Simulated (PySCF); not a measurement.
# C3H3HgO2: results and run times by method

C3H3HgO2 has 9 atoms, and is taken here with a charge of +1 and with spin multiplicity 1. A run at the B3LYP level (117 basis functions) needed 5.4 s in PySCF, on 2 threads of an Arm Neoverse V2, building on an earlier run. Every run below took under ten seconds.

Neighbour distances: Hg–O 2.14 Å, C–O 1.28 Å, C–C 1.40 Å, C–H 1.09 to 1.11 Å. Single points with forces, computed with PySCF 2.14.0. Settings: Hg def2-SVP with ECP60, O def2-SVP, C def2-SVP, H def2-SVP (117 functions); density fitting; started from an earlier run. Each one ran with 2 threads of an Arm Neoverse V2.
- PBE: 6.4 s; energy −419.24806 hartree, HOMO–LUMO gap 0.66 eV
- B3LYP: 5.4 s; energy −419.55257 hartree, HOMO–LUMO gap 1.83 eV

No cost ratio is given, because of a start from an earlier run.

The B3LYP run was launched with `OMP_NUM_THREADS=2 python run.py`.

Times are wall-clock times, each measured once on a host shared with other jobs, which makes it rough. The results hold for the settings shown, and need not be converged.
